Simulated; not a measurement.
# Sr3S4: results and run times by method

Sr3S4 has 7 atoms, and is taken here as neutral and with spin multiplicity 3, which need not be its ground state. A run at the PBE0-D4/def2-TZVP level (247 basis functions) needed 31 s, on 4 threads of an Intel Xeon Platinum 8488C (Sapphire Rapids). Every run below took under a minute.

Neighbour distances: Sr–Sr 3.55 to 4.04 Å, Sr–S 2.68 to 2.98 Å, S–S 2.19 Å. Single points, run with an electronic-structure code. Settings: def2-TZVP (247 functions); unrestricted; no search from other starts; core potential. Hardware for each run: 4 threads of an Intel Xeon Platinum 8488C (Sapphire Rapids).
- PBE-D4 (started from an earlier run): 19 s; energy −1684.58417 hartree
- r²SCAN-D4 (started from an earlier run): 22 s; energy −1685.19441 hartree
- PBE0-D4: 31 s; energy −1684.67843 hartree

No ratio to PBE-D4 is drawn for r²SCAN-D4 or PBE0-D4, because of different settings or a start from an earlier run.

The PBE0-D4 run was launched with `dft run in.yaml --threads 4 --pin off --events-out ev --progress --plain --max-ram 4787MiB`.

Each time is the wall time of a single run on a shared host, where other jobs can slow it. The times of the program are those of a development build of December 2026. The results hold for the settings shown, and need not be converged.
